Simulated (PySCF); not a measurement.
# What BLYP and PBE0 cost for SiPH6O

SiPH6O (SMILES O[SiH2][PH3+]) has 9 atoms, and is taken here with a charge of +1 and with spin multiplicity 1. An NMR calculation at the PBE0/pcSseg-1 level (95 basis functions) took 8.8 s in PySCF, on 1 thread of an Arm Neoverse N1.

Neighbour distances include: Si–P 2.35 Å, Si–O 1.60 Å, P–H 1.38 Å, Si–H 1.45 Å. NMR calculations with field gradients, run with PySCF 2.14.0 (with in-house routines). Settings: pcSseg-1 (95 functions); density fitting. Hardware for each run: 1 thread of an Arm Neoverse N1.
- BLYP: 11 s; mean H shielding 26.87 ppm, HOMO–LUMO gap 5.98 eV
- PBE0: 8.8 s; mean H shielding 26.75 ppm, HOMO–LUMO gap 8.42 eV

On like hardware and at like settings, PBE0 took about 0.78 times as long as BLYP. A ratio under one can come from fewer iterations or a quieter host.

Each time is the wall time of a single run on a shared host, where other jobs can slow it. Results belong to these settings; their convergence is not shown here.
